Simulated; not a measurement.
# Timings for Na5GaGe2: PBE, HSE06 and more

The system is a crystal of composition Na5GaGe2. A run at the HSE06 level (16 atoms, 4×2×2 k mesh) took 2.3 min, on one NVIDIA H100 GPU and 2 threads of an AMD EPYC 7R13 (Zen 3).

Cell: 16 atoms, space group P2_1/m, edges of 5.594, 9.228 and 8.231 Å, angles of 90°, 98° and 90°, 26.30 Å³ per atom. Single points with forces, stress and bands on a path, run with an electronic-structure code. Settings: no spin polarisation. Each run used one NVIDIA H100 GPU and 2 threads of an AMD EPYC 7R13 (Zen 3).

| Method | Basis | k mesh | Gap (eV) | Pressure (GPa) | Largest force (eV/Å) | Wall time |
| --- | --- | --- | --- | --- | --- | --- |
| PBE | PAW, 420 eV | 6×4×4 | none | 0.9 | 0.347 | 22 s |
| r²SCAN | PAW, 500 eV | 6×4×4 | 0.43 | 0.0 | 0.010 | 31 s |
| HSE06 | PAW, 420 eV | 4×2×2 | 0.40 | 0.5 | 0.096 | 2.3 min |

No ratio to PBE is drawn for r²SCAN or HSE06, since the runs differ in settings.

Starting cell: 16 atoms, space group P2_1/m, edges of 5.677, 9.318 and 8.311 Å, angles of 90°, 98.2° and 90°, 27.20 Å³ per atom. Relaxation of cell and atoms, run with an electronic-structure code. Settings: plane waves to 500 eV with PAW; a 4×4×4 k mesh; no spin polarisation. r²SCAN took 2.1 min on one NVIDIA H100 GPU and 2 threads of an AMD EPYC 7R13 (Zen 3). Result: relaxed volume 26.30 Å³/atom, gap 0.43 eV.

Times are wall-clock times, each measured once on a shared host, where other jobs can slow it. Other jobs may have used the GPU too. The times of the program are those of a development build of December 2026. Gaps are read on the k mesh, which can miss the band edges. Results belong to these settings; their convergence is not shown here.
